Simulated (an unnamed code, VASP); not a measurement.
# How long does HSE06 take for Ga14Si2C2N14?

The system is an interface cell of composition Ga14Si2C2N14. A run at the HSE06 level (32 atoms, 3×4×1 k mesh) took 52 s in the unnamed code, on one NVIDIA H100 GPU and 2 threads of an AMD EPYC 7R13 (Zen 3).

Cell: 32 atoms, edges of 5.048, 3.076 and 22.312 Å, angles of 90°. Single points with forces, populations and analysis of states, run with the unnamed code. Settings: a 3×4×1 k mesh; no spin polarisation. Each one ran with one NVIDIA H100 GPU and 2 threads of an AMD EPYC 7R13 (Zen 3).

| Method | Basis | Gap (eV) | Largest force (eV/Å) | Wall time |
| --- | --- | --- | --- | --- |
| r²SCAN | PAW, 500 eV | 2.38 | 0.098 | 5.9 s |
| HSE06 | PAW, 420 eV | 3.17 | 0.127 | 52 s |

No cost ratio is given, since the runs differ in settings.

The cell is the same as above. Single point with forces and stress, computed with VASP 6.6.1. Settings: plane waves to 520 eV with PAW (C, Ga_d, N, Si); a 4×6×1 k mesh; no spin polarisation. PBEsol result: gap 1.95 eV, largest force 0.026 eV/Å.

The HSE06 run was launched with `dft run in.yaml --threads 2 --pin off --max-ram 20900MiB --runs-dir r --events-out ev --progress --plain --backend cuda --devices 0, --max-vram 18GiB`.

Each time is the wall time of a single run on a shared host, where other jobs can slow it. Other jobs may have used the GPU too. The times of the unnamed code are those of a development build of December 2026. Gaps lie between the cell's highest filled and lowest empty level on the k mesh. The results hold for the settings shown, and need not be converged.
